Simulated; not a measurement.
How long does r²SCAN take for CH4Ge2Si?

CH4Ge2Si has 8 atoms, and is taken here as neutral and with spin multiplicity 1. A run at the r²SCAN-D4/def2-SVP level (116 basis functions) finished in 2.9 s, on 2 threads of an Intel Xeon Platinum 8259CL (Cascade Lake). Every run below took under ten seconds.

Neighbour distances include: Ge–Si 2.42 Å, Ge–C 1.88 Å, Si–C 1.81 Å, Ge–H 1.63 to 1.88 Å. Single points, computed with an electronic-structure code. Each run used 2 threads of an Intel Xeon Platinum 8259CL (Cascade Lake).

Method     Basis                     Energy (hartree)  HOMO–LUMO gap (eV)  Wall time  Notes
r²SCAN-D4  def2-SVP (116 functions)  −4483.22365       2.36                2.9 s      no search from other starts
HF         STO-3G (54 functions)     −4428.65379       –                   0.62 s

No cost ratio is given, since the runs differ in settings.

The r²SCAN-D4/def2-SVP run was launched with:
    dft run input.yaml --threads 2 --pin off --max-ram 4350MiB --events-out events.jsonl --progress --plain --runs-dir runs

Each time is the wall time of a single run on a host shared with other jobs, which makes it rough. The times of the program are those of a development build of December 2026. Unless noted, its times include a search for a lower state from other starts. Results belong to these settings; their convergence is not shown here.
